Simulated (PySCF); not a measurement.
# C7H6FO: results and run times by method

C7H6FO (SMILES CO[C-]1C=C=CC(F)=C1) has 15 atoms, and is taken here with a charge of −1 and with spin multiplicity 1. A run at the ωB97X-D3(BJ)/ma-def2-SVP level (192 basis functions) finished in 14 s in PySCF, on 1 thread of an Arm Neoverse V1. Every run below took under a minute.

Neighbour distances: C–F 1.37 Å, C–O 1.38 to 1.39 Å, C–C 1.38 to 1.42 Å, C–H 1.09 to 1.11 Å. Single points, run with PySCF 2.14.0 (with in-house routines). Settings: density fitting. Hardware for each run: 1 thread of an Arm Neoverse V1.

| Method | Basis | Energy (hartree) | HOMO–LUMO gap (eV) | Wall time | Notes |
| --- | --- | --- | --- | --- | --- |
| M06 | 6-31G (93 functions) | −445.05483 | 4.86 | 8.6 s | continuum solvent, acetone |
| ωB97X-D3(BJ) | ma-def2-SVP (192 functions) | −445.20415 | 6.73 | 14 s |  |

No ratio is drawn from the two times, since the runs differ in settings.

Each time is the wall time of a single run on a host shared with other jobs, which makes it rough. The results hold for the settings shown, and need not be converged.
